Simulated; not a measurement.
# What PBE and r²SCAN cost for LuNiBi

The system is a crystal of composition LuNiBi. A relaxation of cell and atoms at the r²SCAN level (3 atoms, 10×10×10 k mesh) took 2.6 min, on 1 thread of an Arm Neoverse V1. Every run below took under five minutes.

Starting cell: 3 atoms, space group F-43m, edges of 4.487 Å, angles of 60°, 21.30 Å³ per atom. Relaxations of cell and atoms, computed with an electronic-structure code. Settings: a 10×10×10 k mesh; no spin polarisation. Hardware for each run: 1 thread of an Arm Neoverse V1.
- PBE (plane waves to 420 eV with PAW): 95 s; relaxed volume 22.01 Å³/atom, no gap
- r²SCAN (plane waves to 500 eV with PAW): 2.6 min; relaxed volume 21.36 Å³/atom, gap 0.21 eV

No cost ratio is given, since the runs differ in settings.

The r²SCAN run was launched with `dft run input.yaml --threads 1 --pin off --max-ram 2560MiB --backend cpu --events-out ev --progress --plain --runs-dir out`.

Times are wall-clock times, each measured once on a shared host, where other jobs can slow it. The program was a development build of December 2026, and later builds may differ in speed. Gaps are read on the k mesh, which can miss the band edges. Results belong to these settings; their convergence is not shown here.
